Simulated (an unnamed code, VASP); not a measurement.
# PtPd2P2: results and run times by method

The system is a crystal of composition PtPd2P2. A relaxation of cell and atoms at the r²SCAN+rVV10 level (5 atoms, 8×8×8 k mesh) took 4.8 min in the unnamed code, on 2 threads of an Arm Neoverse V1.

Starting cell: 5 atoms, space group Immm, edges of 4.968 Å, angles of 139.4°, 90.7° and 103.2°, 14.86 Å³ per atom. Relaxation of cell and atoms, computed with the unnamed code. Further output: fields on a grid. Settings: plane waves to 500 eV with PAW; an 8×8×8 k mesh; no spin polarisation. r²SCAN+rVV10 took 4.8 min on 2 threads of an Arm Neoverse V1. Result: relaxed volume 15.14 Å³/atom, no gap.

The cell is the same as at the start above. Single point with forces and stress, computed with VASP 6.6.1. Settings: plane waves to 500 eV with PAW (P, Pd, Pt); an 8×8×8 k mesh; no spin polarisation; PBEsol. Result: no gap, pressure 0.1 GPa, largest force 0.008 eV/Å.

The r²SCAN+rVV10 run was launched with `dft run input.yaml --threads 2 --pin off --max-ram 2211MiB --backend cpu --events-out ev --progress --plain --runs-dir out`.

Times are wall-clock times, each measured once on a shared host, where other jobs can slow it. The times of the unnamed code are those of a development build of December 2026. The results hold for the settings shown, and need not be converged.
